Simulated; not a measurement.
# CH6SeSiSn: results and run times by method

CH6SeSiSn (SMILES [CH2]1[Se][SiH2][SnH2]1) has 10 atoms, and is taken here as neutral and with spin multiplicity 1. A geometry optimisation at the PBE0-D4/def2-TZVP level (202 basis functions) took 53 s, on 4 threads of an Intel Xeon Platinum 8259CL (Cascade Lake). Every run below took under a minute.

Neighbour distances at the start include: Sn–Si 2.58 Å, Sn–C 2.21 Å, Si–Se 2.33 Å, C–Se 2.00 Å. Geometry optimisation, computed with an electronic-structure code. Settings: def2-TZVP (202 functions); core potential. PBE0-D4 took 53 s on 4 threads of an Intel Xeon Platinum 8259CL (Cascade Lake). Result: energy −2946.64344 hartree, dipole 1.46 D.

Neighbour distances at the start include: Sn–Si 2.49 Å, Sn–C 2.18 Å, Si–Se 2.24 Å, C–Se 1.95 Å. Geometry optimisation, computed with an electronic-structure code. Settings: def2-SVP (120 functions); core potential. PBE-D4 took 12 s on 4 threads of an Intel Xeon Platinum 8259CL (Cascade Lake). Result: energy −2946.06761 hartree, dipole 1.40 D.

Times are wall-clock times, each measured once on a host shared with other jobs, which makes it rough. The program was a development build of December 2026, and later builds may differ in speed. Unless noted, its times include a search for a lower state from other starts. The results hold for the settings shown, and need not be converged.
